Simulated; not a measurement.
# How long does CCSD(T) take for C10H7F3O2?

C10H7F3O2 (SMILES O=C(CC(=O)C(F)(F)F)c1ccccc1) has 22 atoms, and is taken here as neutral and with spin multiplicity 1. A run at the CCSD(T)/def2-TZVPP level (563 basis functions) needed 80 s, on one NVIDIA H100 GPU and 11 threads of an AMD EPYC 7R13 (Zen 3). Every run below took under five minutes.

Neighbour distances: C–F 1.32 to 1.34 Å, C–O 1.19 to 1.21 Å, C–C 1.38 to 1.55 Å, C–H 1.08 to 1.09 Å. Single points, computed with an electronic-structure code. Hardware for each run: one NVIDIA H100 GPU and 11 threads of an AMD EPYC 7R13 (Zen 3).

| Method | Basis | Energy (hartree) | Correlation energy (hartree) | HOMO–LUMO gap (eV) | Dipole (D) | Wall time | Notes |
| --- | --- | --- | --- | --- | --- | --- | --- |
| LDA | def2-TZVPP (563 functions) | −829.13126 | – | 3.21 | – | 3.0 s |  |
| revPBE-D4 | def2-TZVPP (563 functions) | −835.41472 | – | 3.28 | – | 2.6 s |  |
| B97M-V | def2-TZVPP (563 functions) | −835.47149 | – | 3.98 | – | 3.8 s |  |
| r²SCAN-D4 | def2-TZVPP (563 functions) | −835.19243 | – | 3.71 | 5.68 | 3.2 s | also forces |
| HSE06-D4 | def2-TZVPP (563 functions) | −834.67490 | – | 5.03 | – | 3.2 s |  |
| PBE0-D4 | def2-TZVPP (563 functions) | −834.71572 | – | 5.81 | – | 2.4 s |  |
| ωB97X-V | def2-TZVPP (563 functions) | −835.34078 | – | 10.07 | – | 3.7 s |  |
| PBE-QIDH | def2-TZVPP (563 functions) | −834.57074 | – | – | – | 3.9 s | 15 frozen orbitals |
| MP2 | def2-QZVPP (1065 functions) | −834.13750 | −2.96122 | – | – | 7.5 s | 15 frozen orbitals |
| RPA@PBE | def2-TZVPP (563 functions) | −835.20100 | −4.22233 | – | – | 3.9 s | 15 frozen orbitals |
| CCSD(T) | def2-TZVPP (563 functions) | −834.04747 | −2.90609 | – | – | 80 s | 15 frozen orbitals |

No ratio to LDA/def2-TZVPP is drawn for the higher levels, because of different settings or a GPU on a shared host.

The CCSD(T)/def2-TZVPP run was launched with `dft run in.yaml --threads 11 --pin off --events-out ev --progress --plain --max-ram 174080MiB --backend cuda --devices 0, --max-vram 75GiB`.

Times are wall-clock times, each measured once on a host shared with other jobs, which makes it rough. The times of the program are those of a development build of December 2026. Unless noted, its times include a search for a lower state from other starts. Results belong to these settings; their convergence is not shown here.
